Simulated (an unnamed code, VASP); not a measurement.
How long does r²SCAN take for Cd3GeTe4?

The system is a crystal of composition Cd3GeTe4. A relaxation of cell and atoms at the r²SCAN+rVV10 level (8 atoms, 4×4×6 k mesh) took 90 s in the unnamed code, on 4 threads of an Arm Neoverse V1.

Starting cell: 8 atoms, space group Cmmm, edges of 7.323, 7.323 and 4.214 Å, angles of 90°, 90° and 109.6°, 26.62 Å³ per atom. Relaxation of cell and atoms, computed with the unnamed code. Settings: plane waves to 500 eV with PAW; a 4×4×6 k mesh; no spin polarisation. r²SCAN+rVV10 took 90 s on 4 threads of an Arm Neoverse V1. Result: relaxed volume 27.18 Å³/atom, no gap.

The cell is the same as at the start above. Single point with forces and stress, run with VASP 6.6.1. Settings: plane waves to 500 eV with PAW (Cd, Ge_d, Te); a 4×4×6 k mesh; no spin polarisation; PBEsol, with 1 MPI rank on an AMD EPYC (Zen 5). Result: no gap, pressure 0.2 GPa, largest force 0.015 eV/Å.

The r²SCAN+rVV10 run was launched with:
    dft run input.yaml --threads 4 --pin off --max-ram 4608MiB --backend cpu --events-out ev --progress --plain --runs-dir out

Times are wall-clock times, each measured once on a shared host, where other jobs can slow it. The unnamed code was a development build of December 2026, and later builds may differ in speed. Results belong to these settings; their convergence is not shown here.
